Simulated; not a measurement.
# What r²SCAN and CCSD(T) cost for C3H7FN2Si

C3H7FN2Si (SMILES N#CCCN[SiH2]F) has 14 atoms, and is taken here as neutral and with spin multiplicity 1. A run at the CCSD(T)/def2-SVP level (137 basis functions) took 18 s, on 4 threads of an Arm Neoverse V2. Every run below took under a minute.

Neighbour distances include: Si–F 1.64 Å, Si–N 1.72 Å, C–N 1.16 to 1.45 Å, C–C 1.46 to 1.55 Å. Single points, computed with an electronic-structure code. Each run used 4 threads of an Arm Neoverse V2.
- MP2 (def2-TZVPP, 326 functions; 11 frozen orbitals): 6.0 s; energy −616.44051 hartree, correlation energy −1.25833 hartree
- CCSD(T) (def2-SVP, 137 functions; 11 frozen orbitals): 18 s; energy −615.77684 hartree, correlation energy −1.09189 hartree

No ratio is drawn from the two times, since the runs differ in settings.

Another geometry was used too. Neighbour distances include: Si–F 1.60 Å, Si–N 1.72 Å, C–N 1.14 to 1.44 Å, C–C 1.44 to 1.54 Å. Single point, computed with an electronic-structure code. Settings: def2-SVP (137 functions); no search from other starts. r²SCAN-D4 took 1.6 s on 4 threads of an Arm Neoverse V2. Result: energy −616.88201 hartree.

The CCSD(T)/def2-SVP run was launched with `dft run input.yaml --threads 4 --pin off --max-ram 7830MiB --events-out events.jsonl --progress --plain --runs-dir runs`.

Each time is the wall time of a single run on a shared host, where other jobs can slow it. The program was a development build of December 2026, and later builds may differ in speed. Unless noted, its times include a search for a lower state from other starts. The results hold for the settings shown, and need not be converged.
